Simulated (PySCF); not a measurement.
How long does B3LYP take for TmH4O2?

TmH4O2 has 7 atoms, and is taken here with a charge of +3 and with spin multiplicity 1. A run at the B3LYP level (81 basis functions) finished in 11 s in PySCF, on 2 threads of an Arm Neoverse V2, building on an earlier run. Every run below took under a minute.

Neighbour distances: Tm–O 2.17 Å, O–H 0.99 to 1.00 Å. Single points with forces, run with PySCF 2.14.0. Settings: Tm lcecp-1-SVP with ECP58, O def2-SVP, H def2-SVP (81 functions); density fitting; 12 f electrons in the core, outside the multiplicity; started from an earlier run. Each run used 2 threads of an Arm Neoverse V2.

Method  Energy (hartree)  HOMO–LUMO gap (eV)  Wall time
TPSS    −190.36230        5.69                15 s
B3LYP   −190.36426        7.32                11 s

No ratio is drawn from the two times, because of a start from an earlier run.

The B3LYP run was launched with:
    OMP_NUM_THREADS=2 python run.py

Each time is the wall time of a single run on a host shared with other jobs, which makes it rough. Results belong to these settings; their convergence is not shown here.
